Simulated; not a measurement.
# How long does CCSD(T) take for C3H4O3Sn?

C3H4O3Sn (SMILES C1C[C]23[O][Sn]2([O]1)[O]3) has 11 atoms, and is taken here as neutral and with spin multiplicity 1. A run at the CCSD(T)/def2-SVP level (130 basis functions) needed 91 s, on 2 threads of an Arm Neoverse N1.

Neighbour distances include: Sn–O 2.03 to 2.29 Å, Sn–C 2.45 Å, C–O 1.27 to 1.39 Å, C–C 1.49 to 1.58 Å. Single points, run with an electronic-structure code. Settings: core potential. Each run used 2 threads of an Arm Neoverse N1.

| Method | Basis | Energy (hartree) | Correlation energy (hartree) | Wall time | Notes |
| --- | --- | --- | --- | --- | --- |
| MP2 | def2-TZVPP (292 functions) | −555.55453 | −1.49363 | 25 s | 10 frozen orbitals |
| CCSD(T) | def2-SVP (130 functions) | −554.75331 | −1.10996 | 91 s | 10 frozen orbitals |

No ratio is drawn from the two times, since the runs differ in settings.

Another geometry was used too. Neighbour distances include: Sn–O 2.10 to 2.34 Å, Sn–C 2.47 Å, C–O 1.26 to 1.40 Å, C–C 1.48 to 1.57 Å. Single point, run with an electronic-structure code. Settings: def2-SVP (130 functions); no search from other starts; core potential. r²SCAN-D4 took 5.7 s on 2 threads of an Arm Neoverse N1. Result: energy −556.39144 hartree, HOMO–LUMO gap 3.69 eV.

The CCSD(T)/def2-SVP run was launched with `dft run input.yaml --threads 2 --pin off --max-ram 6090MiB --events-out events.jsonl --progress --plain --runs-dir runs`.

Times are wall-clock times, each measured once on a host shared with other jobs, which makes it rough. The program was a development build of December 2026, and later builds may differ in speed. Unless noted, its times include a search for a lower state from other starts. The results hold for the settings shown, and need not be converged.
